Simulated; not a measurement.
# How long does B3LYP take for TaH4O3ClF2?

TaH4O3ClF2 has 11 atoms, and is taken here as neutral and with spin multiplicity 1. A geometry optimisation at the B3LYP-D4/def2-SVP level (140 basis functions) finished in 54 s, on 4 threads of an Arm Neoverse V1. Every run below took under five minutes.

Neighbour distances at the start include: Ta–Cl 2.33 Å, Ta–F 1.91 to 1.93 Å, Ta–O 1.87 to 1.92 Å, Ta–H 2.44 Å. No bond of normal length joins TaH2O2ClF2 and H2O, which come within 1.76 Å. Geometry optimisation, run with an electronic-structure code. Settings: def2-SVP (140 functions); core potential. B3LYP-D4 took 54 s on 4 threads of an Arm Neoverse V1. Result: energy −944.88194 hartree, dipole 3.59 D.

Neighbour distances at the start include: Ta–Cl 2.30 Å, Ta–F 1.90 to 1.91 Å, Ta–O 1.88 to 1.89 Å, Ta–H 2.50 Å. No bond of normal length joins TaH2O2ClF2 and H2O, which come within 2.12 Å. Geometry optimisation, computed with an electronic-structure code. Settings: def2-SVP (140 functions); core potential. PBE0-D4 took 89 s on 4 threads of an Arm Neoverse V2. Result: energy −944.26094 hartree, dipole 2.22 D.

The B3LYP-D4 run was launched with `dft run input.yaml --threads 4 --pin off --max-ram 5120MiB --backend cpu --events-out ev --progress --plain --runs-dir out`.

Times are wall-clock times, each measured once on a host shared with other jobs, which makes it rough. The times of the program are those of a development build of December 2026. Unless noted, its times include a search for a lower state from other starts. Results belong to these settings; their convergence is not shown here.
